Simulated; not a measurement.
# How long does CCSD(T) take for C3H6F2O3S?

C3H6F2O3S (SMILES O=S(=O)(O)CC(F)CF) has 15 atoms, and is taken here as neutral and with spin multiplicity 1. A run at the CCSD(T)/def2-SVP level (160 basis functions) needed 91 s, on 4 threads of an Arm Neoverse V1. Every run below took under five minutes.

Neighbour distances include: S–O 1.45 to 1.62 Å, C–S 1.78 Å, C–F 1.37 to 1.38 Å, C–C 1.51 to 1.52 Å. Single points, computed with an electronic-structure code. Hardware for each run: 4 threads of an Arm Neoverse V1.
- PBE0 (def2-SVPD, 250 functions; also forces): 13 s; energy −940.22729 hartree, HOMO–LUMO gap 9.34 eV, dipole 2.05 D
- MP2 (def2-TZVPP, 374 functions; 13 frozen orbitals): 15 s; energy −940.21041 hartree, correlation energy −1.90559 hartree
- CCSD(T) (def2-SVP, 160 functions; 13 frozen orbitals): 91 s; energy −939.00317 hartree, correlation energy −1.56635 hartree

No ratio to PBE0/def2-SVPD is drawn for MP2/def2-TZVPP or CCSD(T)/def2-SVP, since the runs differ in settings.

Another geometry was used too. Neighbour distances include: S–O 1.42 to 1.61 Å, C–S 1.80 Å, C–F 1.37 to 1.38 Å, C–C 1.52 to 1.53 Å. Single point, computed with an electronic-structure code. Settings: def2-SVP (160 functions); no search from other starts. r²SCAN-D4 took 2.8 s on 4 threads of an Arm Neoverse V1. Result: energy −940.57391 hartree.

The CCSD(T)/def2-SVP run was launched with `dft run input.yaml --threads 4 --pin off --max-ram 7830MiB --events-out events.jsonl --progress --plain --runs-dir runs`.

Times are wall-clock times, each measured once on a host shared with other jobs, which makes it rough. The program was a development build of December 2026, and later builds may differ in speed. Unless noted, its times include a search for a lower state from other starts. Results belong to these settings; their convergence is not shown here.
